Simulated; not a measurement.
What PBE and CCSDT(Q) cost for CHAlP

CHAlP has 4 atoms, and is taken here as neutral and with spin multiplicity 4, which need not be its ground state. A run at the CCSDT(Q)/cc-pVDZ level (55 basis functions) finished in 3.2 min, on 1 thread of an Intel Xeon at 2.5 GHz. Every run below took under five minutes.

Neighbour distances: Al–P 2.42 Å, C–P 1.74 Å, Al–C 1.87 Å, C–H 1.08 Å. Single points, computed with an electronic-structure code. Hardware for each run: 1 thread of an Intel Xeon at 2.5 GHz.

Method         Basis                   Energy (hartree)  Correlation energy (hartree)  Dipole (D)  Wall time  Notes
BLYP           cc-pVDZ (55 functions)  −622.32833        –                             –           14 s       unrestricted
PBE            cc-pVDZ (55 functions)  −622.00267        –                             –           14 s       unrestricted
r²SCAN         cc-pVDZ (55 functions)  −622.27125        –                             2.17        12 s       unrestricted; also forces
HF             cc-pVDZ (55 functions)  −620.98014        –                             –           5.5 s      unrestricted
B3LYP          cc-pVDZ (55 functions)  −622.37578        –                             –           5.5 s      unrestricted
HSE06          cc-pVDZ (55 functions)  −622.03981        –                             –           7.0 s      unrestricted
PBE0           cc-pVDZ (55 functions)  −622.05434        –                             2.30        6.5 s      unrestricted; also forces
B2PLYP         cc-pVDZ (55 functions)  −622.04665        –                             –           12 s       11 frozen orbitals; unrestricted
RPA@PBE        cc-pVDZ (55 functions)  −621.42637        −0.47454                      –           21 s       11 frozen orbitals; unrestricted
MRCISD+Q(3,5)  STO-3G (24 functions)   −613.84928        –                             –           3.1 s      restricted open-shell; no search from other starts
CCSD(T)        cc-pVDZ (55 functions)  −621.29208        −0.32255                      –           60 s       11 frozen orbitals; restricted open-shell; also forces
CCSDT(Q)       cc-pVDZ (55 functions)  −621.29533        −0.31519                      –           3.2 min    11 frozen orbitals; unrestricted

No ratio to PBE/cc-pVDZ is drawn for the higher levels, because of different settings or searches for a lower state. The T1 diagnostic reaches 0.067, so coupled cluster is less dependable here than usual.

Another geometry was used too. Neighbour distances: Al–P 2.47 Å, C–P 1.72 Å, Al–C 1.87 Å, C–H 1.08 Å. The geometry need not be a minimum. Single points, run with an electronic-structure code. Hardware for each run: 1 thread of an Intel Xeon at 2.5 GHz.

Method  Basis                   Energy (hartree)  Correlation energy (hartree)  Wall time  Notes
PBE     cc-pVDZ (55 functions)  −622.00317        –                             6.0 s      unrestricted
MP2     STO-3G (24 functions)   −614.75952        −0.07111                      3.2 s      11 frozen orbitals; restricted open-shell; scalar-relativistic

No cost ratio is given, since the runs differ in settings.

The CCSDT(Q)/cc-pVDZ run was launched with:
    dft run in.yaml --threads 1 --pin off --events-out ev --progress --plain --max-ram 2393MiB

Times are wall-clock times, each measured once on a shared host, where other jobs can slow it. The times of the program are those of a development build of December 2026. Unless noted, its times include a search for a lower state from other starts. The results hold for the settings shown, and need not be converged.
